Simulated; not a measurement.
# BH3OCl2: results and run times by method

BH3OCl2 has 7 atoms, and is taken here as neutral and with spin multiplicity 1. A run at the CCSD(T)/def2-TZVPP level (188 basis functions) needed 47 s, on 2 threads of an Arm Neoverse V2.

Neighbour distances: B–Cl 1.82 Å, B–O 1.65 Å, O–H 0.97 Å, B–H 1.19 Å. Single points, run with an electronic-structure code. Each run used 2 threads of an Arm Neoverse V2.

| Method | Basis | Energy (hartree) | Correlation energy (hartree) | HOMO–LUMO gap (eV) | Wall time | Notes |
| --- | --- | --- | --- | --- | --- | --- |
| BLYP-D4 | def2-TZVPP (188 functions) | −1022.40770 | – | – | 1.8 s |  |
| PBE-D4 | def2-TZVPP (188 functions) | −1021.94100 | – | – | 1.7 s |  |
| B97M-V | def2-TZVPP (188 functions) | −1022.18487 | – | – | 8.0 s |  |
| r²SCAN-D4 | def2-TZVPP (188 functions) | −1022.32322 | – | – | 3.8 s |  |
| HF | STO-3G (31 functions) | −1009.21730 | – | – | 0.10 s |  |
| B3LYP-D4 | def2-TZVPP (188 functions) | −1022.47942 | – | – | 2.3 s |  |
| PBE0-D4 | def2-TZVPP (188 functions) | −1022.02280 | – | 8.05 | 2.8 s |  |
| ωB97M-V | def2-TZVPP (188 functions) | −1022.35358 | – | – | 7.5 s |  |
| PBE-QIDH | def2-TZVPP (188 functions) | −1021.84182 | – | – | 4.1 s | 12 frozen orbitals |
| MP2 | def2-QZVPP (344 functions) | −1021.29153 | −0.81845 | – | 13 s | 12 frozen orbitals |
| RPA@PBE | def2-TZVPP (188 functions) | −1021.60955 | −1.21103 | – | 3.6 s | 12 frozen orbitals |
| CCSD(T) | def2-TZVPP (188 functions) | −1021.26606 | −0.82308 | – | 47 s | 12 frozen orbitals |

At the same numerical settings on the same kind of machine, PBE-QIDH/def2-TZVPP took about 2.4 times as long as PBE-D4/def2-TZVPP, RPA@PBE/def2-TZVPP about 2.1 times and CCSD(T)/def2-TZVPP about 28 times. No ratio to PBE-D4/def2-TZVPP is drawn for MP2/def2-QZVPP, since the runs differ in settings.

The CCSD(T)/def2-TZVPP run was launched with `dft run in.yaml --threads 2 --pin off --events-out ev --progress --plain --max-ram 4352MiB`.

Times are wall-clock times, each measured once on a shared host, where other jobs can slow it. The times of the program are those of a development build of December 2026. Unless noted, its times include a search for a lower state from other starts. Results belong to these settings; their convergence is not shown here.
